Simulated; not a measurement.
# CH7AlGe: results and run times by method

CH7AlGe has 10 atoms, and is taken here as neutral and with spin multiplicity 1. A run at the r²SCAN-D4/def2-SVP level (99 basis functions) needed 3.6 s, on 2 threads of an Arm Neoverse N1. Every run below took under ten seconds.

Neighbour distances: Al–Ge 2.74 Å, Ge–C 2.02 Å, Al–H 1.55 to 1.71 Å, C–H 1.09 Å. Single points, computed with an electronic-structure code. Each one ran with 2 threads of an Arm Neoverse N1.
- r²SCAN-D4 (def2-SVP, 99 functions; no search from other starts): 3.6 s; energy −2361.27686 hartree
- HF (STO-3G, 39 functions): 0.26 s; energy −2332.15703 hartree

No cost ratio is given, since the runs differ in settings.

The r²SCAN-D4/def2-SVP run was launched with `dft run input.yaml --threads 2 --pin off --max-ram 4350MiB --events-out events.jsonl --progress --plain --runs-dir runs`.

Times are wall-clock times, each measured once on a shared host, where other jobs can slow it. The times of the program are those of a development build of December 2026. Unless noted, its times include a search for a lower state from other starts. Results belong to these settings; their convergence is not shown here.
